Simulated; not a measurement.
# How long does CCSD(T) take for CH5AlOSiTe?

CH5AlOSiTe (SMILES C[SiH]1[O][Al]1[TeH]) has 10 atoms, and is taken here as neutral and with spin multiplicity 1. A run at the CCSD(T)/def2-TZVPP level (266 basis functions) took 5.2 min, on 4 threads of an Arm Neoverse V1. Every run below took under ten minutes.

Neighbour distances include: Al–Te 2.53 Å, Al–Si 2.28 Å, Si–O 1.68 Å, Al–O 1.75 Å. Single points, run with an electronic-structure code. Settings: core potential. Each run used 4 threads of an Arm Neoverse V1.

| Method | Basis | Energy (hartree) | Correlation energy (hartree) | HOMO–LUMO gap (eV) | Dipole (D) | Wall time | Notes |
| --- | --- | --- | --- | --- | --- | --- | --- |
| PBE-D4 | def2-TZVPP (266 functions) | −916.02131 | – | 2.81 | 1.10 | 3.5 s | also forces |
| r²SCAN-D4 | def2-TZVPP (266 functions) | −916.43669 | – | 3.22 | 1.10 | 6.5 s | also forces |
| B3LYP-D4 | def2-TZVPP (266 functions) | −916.58899 | – | 4.16 | 1.29 | 7.0 s | also forces |
| PBE0-D4 | def2-TZVPP (266 functions) | −916.09325 | – | 4.52 | – | 4.5 s |  |
| ωB97X-V | def2-TZVPP (266 functions) | −916.29761 | – | 8.54 | – | 12 s |  |
| B2PLYP | def2-TZVPP (266 functions) | −915.94053 | – | – | – | 8.0 s | 16 frozen orbitals |
| MP2 | def2-QZVPP (486 functions) | −914.94034 | −1.27100 | – | – | 32 s | 16 frozen orbitals |
| CCSD(T) | def2-TZVPP (266 functions) | −914.76002 | −1.11380 | – | – | 5.2 min | 16 frozen orbitals |

At the same numerical settings on the same kind of machine, r²SCAN-D4/def2-TZVPP took about 1.9 times as long as PBE-D4/def2-TZVPP, and B3LYP-D4/def2-TZVPP about 2.0 times. No ratio to PBE-D4/def2-TZVPP is drawn for the other higher levels, since the runs differ in settings.

The CCSD(T)/def2-TZVPP run was launched with `dft run in.yaml --threads 4 --pin off --events-out ev --progress --plain --max-ram 10444MiB`.

Times are wall-clock times, each measured once on a host shared with other jobs, which makes it rough. The times of the program are those of a development build of December 2026. Unless noted, its times include a search for a lower state from other starts. Results belong to these settings; their convergence is not shown here.
